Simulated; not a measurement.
# What PBE and RPA@PBE cost for V2S4

V2S4 has 6 atoms, and is taken here with a charge of −1 and with spin multiplicity 2. A run at the RPA@PBE/def2-TZVPD level (280 basis functions) finished in 27 s, on 4 threads of an Arm Neoverse V2, building on an earlier run. Every run below took under five minutes.

Neighbour distances: V–V 2.31 Å, V–S 2.11 to 2.43 Å. Single points, run with an electronic-structure code. Settings: unrestricted; no search from other starts. Each one ran with 4 threads of an Arm Neoverse V2.

| Method | Basis | Energy (hartree) | Correlation energy (hartree) | Wall time | Notes |
| --- | --- | --- | --- | --- | --- |
| PBE-D4 | def2-TZVPD (280 functions) | −3480.07228 | – | 29 s | started from an earlier run; also forces |
| r²SCAN-D4 | def2-TZVPD (280 functions) | −3481.00349 | – | 76 s | started from an earlier run |
| HF | STO-3G (72 functions) | −3439.08572 | – | 5.0 s |  |
| BHLYP-D4 | def2-TZVPD (280 functions) | −3480.96959 | – | 72 s | started from an earlier run |
| PBE0-D4 | def2-TZVPD (280 functions) | −3480.14556 | – | 61 s | started from an earlier run |
| r²SCAN0-D4 | def2-TZVPD (280 functions) | −3480.85724 | – | 2.0 min | started from an earlier run |
| MP2 | def2-TZVPD (280 functions) | −3477.56162 | −1.46087 | 52 s | 30 frozen orbitals; started from an earlier run |
| RPA@PBE | def2-TZVPD (280 functions) | −3478.36676 | −2.59468 | 27 s | 30 frozen orbitals; started from an earlier run |

No ratio to PBE-D4/def2-TZVPD is drawn for the higher levels, since the runs differ in settings. The highest filled level lies above zero in at least one run, where the extra charge is then held only by the finite basis. ⟨S²⟩ of the unrestricted determinant reaches 2.51, against 0.75 for a pure spin state.

The RPA@PBE/def2-TZVPD run was launched with `dft run in.yaml --threads 4 --pin off --events-out ev --progress --plain --max-ram 4787MiB`.

Times are wall-clock times, each measured once on a shared host, where other jobs can slow it. The times of the program are those of a development build of December 2026. Results belong to these settings; their convergence is not shown here.
